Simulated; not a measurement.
# SbBr3 at 3 levels of theory: results, times and hardware

SbBr3 has 4 atoms, and is taken here as neutral and with spin multiplicity 3, which need not be its ground state. A run at the PBE0-D4/def2-TZVP level (194 basis functions) needed 15 s, on 4 threads of an Intel Xeon 6975P-C (Granite Rapids). Every run below took under a minute.

Neighbour distances: Sb–Br 2.53 Å. Single points, computed with an electronic-structure code. Settings: def2-TZVP (194 functions); unrestricted; no search from other starts; core potential. Hardware for each run: 4 threads of an Intel Xeon 6975P-C (Granite Rapids).
- PBE-D4 (started from an earlier run): 7.0 s; energy −7961.56934 hartree
- r²SCAN-D4 (started from an earlier run): 15 s; energy −7962.76799 hartree
- PBE0-D4: 15 s; energy −7961.83366 hartree

No ratio to PBE-D4 is drawn for r²SCAN-D4 or PBE0-D4, because of different settings or a start from an earlier run.

The PBE0-D4 run was launched with `dft run in.yaml --threads 4 --pin off --events-out ev --progress --plain --max-ram 3916MiB`.

Times are wall-clock times, each measured once on a host shared with other jobs, which makes it rough. The program was a development build of December 2026, and later builds may differ in speed. The results hold for the settings shown, and need not be converged.
